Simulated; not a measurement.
# How long does CCSD(T) take for CH10OSSi3?

CH10OSSi3 (SMILES CO[SiH](S)[SiH2][SiH3]) has 16 atoms, and is taken here as neutral and with spin multiplicity 1. A run at the CCSD(T)/def2-SVP level (150 basis functions) finished in 67 s, on 2 threads of an Intel Xeon at 2.5 GHz (Skylake/Cascade Lake). Every run below took under five minutes.

Neighbour distances include: Si–S 2.15 Å, Si–Si 2.33 to 2.35 Å, Si–O 1.67 Å, C–O 1.40 Å. Single points, run with an electronic-structure code. Hardware for each run: 2 threads of an Intel Xeon at 2.5 GHz (Skylake/Cascade Lake).
- MP2 (def2-TZVPP, 370 functions; 22 frozen orbitals): 46 s; energy −1384.00277 hartree, correlation energy −0.96522 hartree
- CCSD(T) (def2-SVP, 150 functions; 22 frozen orbitals): 67 s; energy −1383.32155 hartree, correlation energy −0.87233 hartree

No ratio is drawn from the two times, since the runs differ in settings.

Another geometry was used too. Neighbour distances include: Si–S 2.18 Å, Si–Si 2.30 to 2.32 Å, Si–O 1.62 Å, C–O 1.40 Å. Single point, computed with an electronic-structure code. Settings: def2-SVP (150 functions); no search from other starts. r²SCAN-D4 took 7.8 s on 2 threads of an Intel Xeon at 2.5 GHz (Skylake/Cascade Lake). Result: energy −1385.39876 hartree, HOMO–LUMO gap 4.70 eV.

The CCSD(T)/def2-SVP run was launched with `dft run input.yaml --threads 2 --pin off --max-ram 5220MiB --events-out events.jsonl --progress --plain --runs-dir runs`.

Times are wall-clock times, each measured once on a host shared with other jobs, which makes it rough. The program was a development build of December 2026, and later builds may differ in speed. Unless noted, its times include a search for a lower state from other starts. Results belong to these settings; their convergence is not shown here.
